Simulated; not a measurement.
# C6H12S at 2 levels of theory: results, times and hardware

C6H12S (SMILES SC1CCCCC1) has 19 atoms, and is taken here as neutral and with spin multiplicity 3, which need not be its ground state. A run at the LC-ωPBE/6-31++G** level (202 basis functions) finished in 31 s, on 2 threads of an AMD EPYC 7R13 (Zen 3). Every run below took under a minute.

Neighbour distances: C–S 1.83 Å, C–C 1.52 to 1.54 Å, S–H 1.34 Å, C–H 1.09 to 1.10 Å. Single point with forces, computed with an electronic-structure code. Settings: 6-31++G** (202 functions); unrestricted. LC-ωPBE took 31 s on 2 threads of an AMD EPYC 7R13 (Zen 3). Result: energy −633.60587 hartree, dipole 2.07 D.

Another geometry was used too. Neighbour distances: C–S 1.84 Å, C–C 1.52 to 1.53 Å, S–H 1.33 Å, C–H 1.09 Å. Single point, computed with an electronic-structure code. Settings: def2-SVP (162 functions); unrestricted; no search from other starts. r²SCAN-D4 took 4.8 s on 4 threads of an AMD EPYC 7R13 (Zen 3). Result: energy −633.40402 hartree.

The LC-ωPBE/6-31++G** run was launched with `dft run in.yaml --threads 2 --pin off --events-out ev --progress --plain --max-ram 32768MiB --backend cpu`.

Each time is the wall time of a single run on a host shared with other jobs, which makes it rough. The times of the program are those of a development build of December 2026. Unless noted, its times include a search for a lower state from other starts. Results belong to these settings; their convergence is not shown here.
